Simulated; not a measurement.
# How long does r²SCAN take for CHClFTe?

CHClFTe (SMILES F[TeH]=[C]Cl) has 5 atoms, and is taken here as neutral and with spin multiplicity 2. A run at the r²SCAN-D4/def2-SVP level (77 basis functions) needed 10 s, on 1 thread of an AMD EPYC (Zen 3). Every run below took under a minute.

Neighbour distances: Te–F 2.15 Å, C–Te 2.04 Å, C–Cl 1.65 Å, Te–H 1.62 Å. Single points, run with an electronic-structure code. Settings: unrestricted. Each one ran with 1 thread of an AMD EPYC (Zen 3).
- r²SCAN-D4 (def2-SVP, 77 functions; no search from other starts; core potential): 10 s; energy −866.36786 hartree
- HF (STO-3G, 47 functions): 12 s; energy −7137.51905 hartree

No ratio is drawn from the two times, since the runs differ in settings. ⟨S²⟩ of the unrestricted determinant reaches 1.71, against 0.75 for a pure spin state.

The r²SCAN-D4/def2-SVP run was launched with `dft run input.yaml --threads 1 --pin off --max-ram 2610MiB --events-out events.jsonl --progress --plain --runs-dir runs`.

Each time is the wall time of a single run on a shared host, where other jobs can slow it. The times of the program are those of a development build of December 2026. Unless noted, its times include a search for a lower state from other starts. Results belong to these settings; their convergence is not shown here.
